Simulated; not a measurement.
# Zn2Se: results and run times by method

Zn2Se has 3 atoms, and is taken here as neutral and with spin multiplicity 1. A run at the CCSD(T)/def2-TZVPP level (176 basis functions) needed 14 s, on 4 threads of an Intel Xeon Platinum 8581C (Emerald Rapids), building on an earlier run.

Neighbour distances: Zn–Se 2.17 Å, Zn–Zn 2.52 Å. Single points, run with an electronic-structure code. Settings: no search from other starts; started from an earlier run. Each run used 4 threads of an Intel Xeon Platinum 8581C (Emerald Rapids).

| Method | Basis | Energy (hartree) | Correlation energy (hartree) | HOMO–LUMO gap (eV) | Dipole (D) | Wall time | Notes |
| --- | --- | --- | --- | --- | --- | --- | --- |
| LDA | def2-TZVP (144 functions) | −5951.15759 | – | 0.41 | – | 0.50 s |  |
| PBE-D4 | def2-TZVP (144 functions) | −5959.46862 | – | 0.45 | 8.05 | 0.95 s | also forces |
| B97M-V | def2-TZVP (144 functions) | −5959.19806 | – | 0.62 | – | 2.4 s |  |
| r²SCAN-D4 | def2-TZVP (144 functions) | −5960.30822 | – | 0.60 | – | 1.5 s |  |
| PBE0-D4 | def2-TZVP (144 functions) | −5959.56924 | – | 1.83 | – | 2.0 s |  |
| CCSD(T) | def2-TZVPP (176 functions) | −5956.65933 | −1.21486 | – | – | 14 s | 27 frozen orbitals |

No ratio to PBE-D4/def2-TZVP is drawn for the higher levels, since the runs differ in settings.

The CCSD(T)/def2-TZVPP run was launched with `dft run in.yaml --threads 4 --pin off --events-out ev --progress --plain --max-ram 3916MiB`.

Each time is the wall time of a single run on a shared host, where other jobs can slow it. The times of the program are those of a development build of December 2026. The results hold for the settings shown, and need not be converged.
